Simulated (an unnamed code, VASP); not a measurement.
# What PBE and HSE06 cost for Bi2Te2Se

The system is a slab of composition Bi2Te2Se. A run at the HSE06 level (5 atoms, 3×3×1 k mesh) finished in 6.0 min in VASP, on one NVIDIA H100 GPU and 1 MPI rank on an AMD EPYC 7R13 (Zen 3).

Cell: 5 atoms, edges of 4.303, 4.303 and 22.360 Å, angles of 90°, 90° and 120°. Single points, computed with the unnamed code. Settings: a 12×12×1 k mesh. Each run used 2 threads of an Intel Xeon 6975P-C (Granite Rapids).
- LDA (plane waves to 420 eV with PAW; no spin polarisation; also fields on a grid): gap 0.78 eV
- PBE+SOC (plane waves to 420 eV with fully relativistic PAW; noncollinear spin): gap 0.24 eV
- r²SCAN (plane waves to 500 eV with PAW; no spin polarisation): gap 1.17 eV

No ratio to PBE+SOC is drawn for r²SCAN, since the runs differ in settings.

Another structure of this composition: 5 atoms, edges of 4.271, 4.271 and 37.700 Å, angles of 90°, 90° and 120°. Single point with forces and stress, run with VASP 6.6.1. Settings: plane waves to 520 eV with PAW (Bi_d, Se, Te); a 3×3×1 k mesh; no spin polarisation. HSE06 (PRECFOCK = Fast) took 6.0 min on one NVIDIA H100 GPU and 1 MPI rank on an AMD EPYC 7R13 (Zen 3). Result: gap 1.78 eV, largest force 0.512 eV/Å.

The forces show that the atoms are well away from equilibrium. The time of HSE06 includes a first step with PBE, which took 20 s.

Each step of the HSE06 run was launched with `mpirun -np 1 vasp_std > vasp.out`.

Each time is the wall time of a single run on a host shared with other jobs, which makes it rough. Other jobs may have used the GPU too. The unnamed code was a development build of December 2026. Gaps lie between the cell's highest filled and lowest empty level on the k mesh. Results belong to these settings; their convergence is not shown here.
